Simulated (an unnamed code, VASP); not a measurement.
# What HSE06 cost for Mg11Zn5S16

The system is a periodic cell of composition Mg11Zn5S16. A run at the HSE06 level (64 atoms, 1×1×1 k mesh) needed 14 min in VASP, on one NVIDIA H100 GPU and 4 MPI ranks on an AMD EPYC 7R13 (Zen 3).

Cell: 64 atoms, space group P1, edges of 11.119 Å, angles of 90°, 21.48 Å³ per atom. Single point with forces, stress and fields on a grid, computed with VASP 6.6.1. Settings: plane waves to 520 eV with PAW (Mg, S, Zn); a 1×1×1 k mesh; no spin polarisation. HSE06 (PRECFOCK = Fast) took 14 min on one NVIDIA H100 GPU and 4 MPI ranks on an AMD EPYC 7R13 (Zen 3). Result: gap 4.09 eV, pressure 1.1 GPa, largest force 0.251 eV/Å.

The time of HSE06 includes a first step with PBE, which took 3.9 min. A busy host probably lengthened the run of HSE06.

Starting cell: 64 atoms, space group P1, edges of 11.120 Å, angles of 90°, 21.48 Å³ per atom. Relaxation of the atoms and part of the cell, run with the unnamed code. Further output: populations. Settings: plane waves to 420 eV with PAW; a 1×1×1 shifted k mesh; no spin polarisation; symmetry off; PBEsol. Result: relaxed volume 21.48 Å³/atom, gap 3.56 eV.

Each step of the HSE06 run was launched with `mpirun -np 4 vasp_gam > vasp.out`.

Each time is the wall time of a single run on a shared host, where other jobs can slow it. Other jobs may have used the GPU too. The unnamed code was a development build of December 2026. Gaps are read on the k mesh, which can miss the band edges. The results hold for the settings shown, and need not be converged.
